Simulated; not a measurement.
# Si43H56: results and run times by method

Si43H56 has 99 atoms, and is taken here with a charge of −1 and with spin multiplicity 2. A run at the B3LYP-D4/def2-SVP level (1054 basis functions) needed 45 s, on one NVIDIA H100 GPU and 11 threads of an AMD EPYC 7R13 (Zen 3), building on an earlier run. Every run below took under a minute.

Neighbour distances: Si–Si 2.35 to 2.36 Å, Si–H 1.50 to 1.51 Å. Single points, computed with an electronic-structure code. Settings: def2-SVP (1054 functions); unrestricted; no search from other starts; density fitting. Hardware for each run: one NVIDIA H100 GPU and 11 threads of an AMD EPYC 7R13 (Zen 3).

| Method | Energy (hartree) | Wall time | Notes |
| --- | --- | --- | --- |
| PBE-D4 | −12472.40870 | 18 s | started from an earlier run |
| B3LYP-D4 | −12479.70402 | 45 s | started from an earlier run |
| PBE0-D4 | −12473.67714 | 48 s |  |

No ratio to PBE-D4 is drawn for B3LYP-D4 or PBE0-D4, because of different settings or a start from an earlier run.

The B3LYP-D4 run was launched with `dft run in.yaml --threads 11 --pin off --events-out ev --progress --plain --max-ram 174080MiB --backend cuda --devices 0, --max-vram 75GiB`.

Times are wall-clock times, each measured once on a shared host, where other jobs can slow it. The program was a development build of December 2026, and later builds may differ in speed. Results belong to these settings; their convergence is not shown here.
